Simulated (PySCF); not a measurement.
# What PBE and B3LYP cost for C3H7NSi

C3H7NSi (SMILES C#C[SiH](C)N) has 12 atoms, and is taken here as neutral and with spin multiplicity 1. An NMR calculation at the B3LYP/pcSseg-2 level (285 basis functions) needed 38 s in PySCF, on 1 thread of an Arm Neoverse V1. Every run below took under a minute.

Neighbour distances include: Si–N 1.73 Å, Si–C 1.84 to 1.87 Å, C–C 1.22 Å, Si–H 1.50 Å. NMR calculations, run with PySCF 2.14.0 (with in-house routines). Settings: pcSseg-2 (285 functions); density fitting. Hardware for each run: 1 thread of an Arm Neoverse V1.
- B97-D: 49 s; mean C shielding 119.0 ppm, mean H shielding 30.21 ppm, HOMO–LUMO gap 5.13 eV
- PBE: 49 s; mean C shielding 116.0 ppm, mean H shielding 29.97 ppm, HOMO–LUMO gap 4.99 eV
- B3LYP: 38 s; mean C shielding 115.6 ppm, mean H shielding 30.20 ppm, HOMO–LUMO gap 6.87 eV
- B97-2: 36 s; mean C shielding 120.8 ppm, mean H shielding 30.18 ppm, HOMO–LUMO gap 7.05 eV
- PBE0: 36 s; mean C shielding 119.1 ppm, mean H shielding 30.05 ppm, HOMO–LUMO gap 7.32 eV

At the same numerical settings on the same kind of machine, PBE0 took about 0.75 times as long as PBE. A ratio under one can come from fewer iterations or a quieter host.

Each time is the wall time of a single run on a host shared with other jobs, which makes it rough. Results belong to these settings; their convergence is not shown here.
